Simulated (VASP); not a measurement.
# How long does r²SCAN take for Pa?

The system is a crystal of composition Pa. A run at the r²SCAN level (1 atom, 13×13×13 k mesh) finished in 3.4 min in VASP, with 1 MPI rank on an AMD EPYC (Zen 3). Every run below took under five minutes.

Cell: 1 atom, space group Fm-3m, edges of 3.291 Å, angles of 60°, 25.21 Å³ per atom. Single points, run with VASP 6.6.1. Settings: a 13×13×13 k mesh; no spin polarisation. Each one ran with 1 MPI rank on an AMD EPYC (Zen 3).

| Method | Basis | Gap (eV) | Pressure (GPa) | Wall time |
| --- | --- | --- | --- | --- |
| PBE | PAW (Pa), 500 eV | none | 0.4 | 37 s |
| PBEsol | PAW (Pa), 500 eV | none | −4.6 | 26 s |
| r²SCAN | PAW (Pa), 800 eV | none | −0.1 | 3.4 min |

No ratio to PBE is drawn for r²SCAN, since the runs differ in settings. The time of r²SCAN includes a first step with PBE, which took 38 s.

Each step of the r²SCAN run was launched with `mpirun -np 1 vasp_std > vasp.out`.

Each time is the wall time of a single run on a host shared with other jobs, which makes it rough. Results belong to these settings; their convergence is not shown here.
